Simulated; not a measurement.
# What HF and r²SCAN cost for C5H11B

C5H11B (SMILES BCCC1CC1) has 17 atoms, and is taken here as neutral and with spin multiplicity 1. A run at the r²SCAN-D4/def2-SVP level (139 basis functions) finished in 1.3 s, on 4 threads of an Arm Neoverse V2.

Neighbour distances: C–C 1.50 to 1.53 Å, B–C 1.57 Å, C–H 1.08 to 1.10 Å, B–H 1.17 Å. Single points, run with an electronic-structure code. Each run used 4 threads of an Arm Neoverse V2.

| Method | Basis | Energy (hartree) | Wall time | Notes |
| --- | --- | --- | --- | --- |
| r²SCAN-D4 | def2-SVP (139 functions) | −221.63620 | 1.3 s | no search from other starts |
| HF | STO-3G (41 functions) | −217.76772 | 0.12 s |  |

No ratio is drawn from the two times, since the runs differ in settings.

The r²SCAN-D4/def2-SVP run was launched with `dft run input.yaml --threads 4 --pin off --max-ram 7830MiB --events-out events.jsonl --progress --plain --runs-dir runs`.

Each time is the wall time of a single run on a shared host, where other jobs can slow it. The program was a development build of December 2026, and later builds may differ in speed. Unless noted, its times include a search for a lower state from other starts. The results hold for the settings shown, and need not be converged.
